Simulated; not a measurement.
# Timings for ZnAlH3S: PBE, CCSD(T) and more

ZnAlH3S has 6 atoms, and is taken here as neutral and with spin multiplicity 1. A run at the CCSD(T)/def2-TZVPP level (190 basis functions) needed 53 s, on 2 threads of an Arm Neoverse V1. Every run below took under a minute.

Neighbour distances: Zn–Al 2.62 Å, Al–S 2.43 Å, Zn–H 1.59 Å, S–H 1.35 to 1.36 Å. Single points, computed with an electronic-structure code. Settings: def2-TZVPP (190 functions). Hardware for each run: 2 threads of an Arm Neoverse V1.
- PBE-D4: 2.4 s; energy −2421.21602 hartree
- r²SCAN-D4: 5.5 s; energy −2421.71154 hartree
- B3LYP-D4: 3.6 s; energy −2421.88884 hartree
- PBE0-D4: 3.6 s; energy −2421.28359 hartree, HOMO–LUMO gap 2.99 eV
- ωB97M-V: 12 s; energy −2421.63647 hartree
- CCSD(T) (19 frozen orbitals): 53 s; energy −2419.73994 hartree, correlation energy −0.79471 hartree

With matching settings and hardware, r²SCAN-D4 took about 2.3 times as long as PBE-D4, ωB97M-V about 5.0 times and CCSD(T) about 22 times.

The CCSD(T) run was launched with `dft run in.yaml --threads 2 --pin off --events-out ev --progress --plain --max-ram 4352MiB`.

Each time is the wall time of a single run on a host shared with other jobs, which makes it rough. The times of the program are those of a development build of December 2026. Unless noted, its times include a search for a lower state from other starts. The results hold for the settings shown, and need not be converged.
